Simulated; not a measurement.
# W3Si3 at 3 levels of theory: results, times and hardware

W3Si3 has 6 atoms, and is taken here as neutral and with spin multiplicity 3, which need not be its ground state. A run at the PBE0-D4/def2-TZVPD level (258 basis functions) finished in 56 s, on 4 threads of an Arm Neoverse V2.

Neighbour distances: W–W 2.33 to 3.28 Å, W–Si 2.39 to 2.80 Å, Si–Si 2.54 Å. Single points, run with an electronic-structure code. Settings: def2-TZVPD (258 functions); unrestricted; no search from other starts; core potential. Each one ran with 4 threads of an Arm Neoverse V2.
- PBE-D4 (started from an earlier run): 13 s; energy −1069.46833 hartree
- r²SCAN-D4 (started from an earlier run): 32 s; energy −1069.75585 hartree
- PBE0-D4: 56 s; energy −1069.32777 hartree

No ratio to PBE-D4 is drawn for r²SCAN-D4 or PBE0-D4, because of different settings or a start from an earlier run. ⟨S²⟩ of the unrestricted determinant reaches 2.23, against 2.00 for a pure spin state.

The PBE0-D4 run was launched with `dft run in.yaml --threads 4 --pin off --events-out ev --progress --plain --max-ram 4787MiB`.

Times are wall-clock times, each measured once on a host shared with other jobs, which makes it rough. The times of the program are those of a development build of December 2026. The results hold for the settings shown, and need not be converged.
